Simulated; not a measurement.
# What r²SCAN and PBE0 cost for CH6B2

CH6B2 (SMILES BCB) has 9 atoms, and is taken here as neutral and with spin multiplicity 3, which need not be its ground state. A run at the PBE0/def2-TZVPD level (165 basis functions) finished in 46 s, on 1 thread of an Intel Xeon at 2.5 GHz (Skylake/Cascade Lake).

Neighbour distances: B–C 1.55 Å, C–H 1.10 to 1.11 Å, B–H 1.21 Å. Single point, run with an electronic-structure code. Settings: def2-TZVPD (165 functions); unrestricted. PBE0 took 46 s on 1 thread of an Intel Xeon at 2.5 GHz (Skylake/Cascade Lake). Result: energy −91.08650 hartree.

Another geometry was used too. Neighbour distances: B–C 1.57 Å, C–H 1.09 Å, B–H 1.17 Å. Single point, computed with an electronic-structure code. Settings: def2-SVP (72 functions); unrestricted; no search from other starts. r²SCAN-D4 took 6.3 s on 1 thread of an Intel Xeon at 2.5 GHz (Skylake/Cascade Lake). Result: energy −91.06594 hartree.

The PBE0/def2-TZVPD run was launched with `dft run input.yaml --threads 1 --pin off --max-ram 2610MiB --events-out events.jsonl --progress --plain --runs-dir runs`.

Each time is the wall time of a single run on a host shared with other jobs, which makes it rough. The times of the program are those of a development build of December 2026. Unless noted, its times include a search for a lower state from other starts. Results belong to these settings; their convergence is not shown here.
